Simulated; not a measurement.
# How long does r²SCAN take for TiMnSb?

The system is a crystal of composition TiMnSb. A run at the r²SCAN level (6 atoms, 12×12×6 k mesh) finished in 29 s, on 1 thread of an Intel Xeon 6975P-C (Granite Rapids). Every run below took under a minute.

Cell: 6 atoms, space group P6_3/mmc, edges of 4.575, 4.575 and 5.633 Å, angles of 90°, 90° and 120°, 17.02 Å³ per atom. Single points with forces and stress, computed with an electronic-structure code. Settings: a 12×12×6 k mesh; no spin polarisation. Each one ran with 1 thread of an Intel Xeon 6975P-C (Granite Rapids).

| Method | Basis | Gap (eV) | Pressure (GPa) | Wall time |
| --- | --- | --- | --- | --- |
| PBE | PAW, 420 eV | none | −9.1 | 9.8 s |
| r²SCAN | PAW, 500 eV | none | −11.5 | 29 s |

No cost ratio is given, since the runs differ in settings.

The r²SCAN run was launched with `dft run input.yaml --threads 1 --pin off --max-ram 2560MiB --backend cpu --events-out ev --progress --plain --runs-dir out`.

Times are wall-clock times, each measured once on a shared host, where other jobs can slow it. The times of the program are those of a development build of December 2026. The results hold for the settings shown, and need not be converged.
